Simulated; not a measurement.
# The cost of calculations on MgBOCl

MgBOCl (SMILES [B][O][Mg][Cl]) has 4 atoms, and is taken here as neutral and with spin multiplicity 3, which need not be its ground state. A run at the r²SCAN-D4/def2-SVP level (64 basis functions) finished in 16 s, on 2 threads of an Arm Neoverse V1. Every run below took under a minute.

Neighbour distances: Mg–Cl 2.22 Å, Mg–O 1.99 Å, B–O 1.19 Å. Single points, computed with an electronic-structure code. Settings: unrestricted. Each one ran with 2 threads of an Arm Neoverse V1.
- r²SCAN-D4 (def2-SVP, 64 functions; no search from other starts): 16 s; energy −759.94668 hartree
- HF (STO-3G, 28 functions): 0.34 s; energy −749.88653 hartree

No cost ratio is given, since the runs differ in settings.

The r²SCAN-D4/def2-SVP run was launched with `dft run input.yaml --threads 2 --pin off --max-ram 4350MiB --events-out events.jsonl --progress --plain --runs-dir runs`.

Times are wall-clock times, each measured once on a shared host, where other jobs can slow it. The times of the program are those of a development build of December 2026. Unless noted, its times include a search for a lower state from other starts. The results hold for the settings shown, and need not be converged.
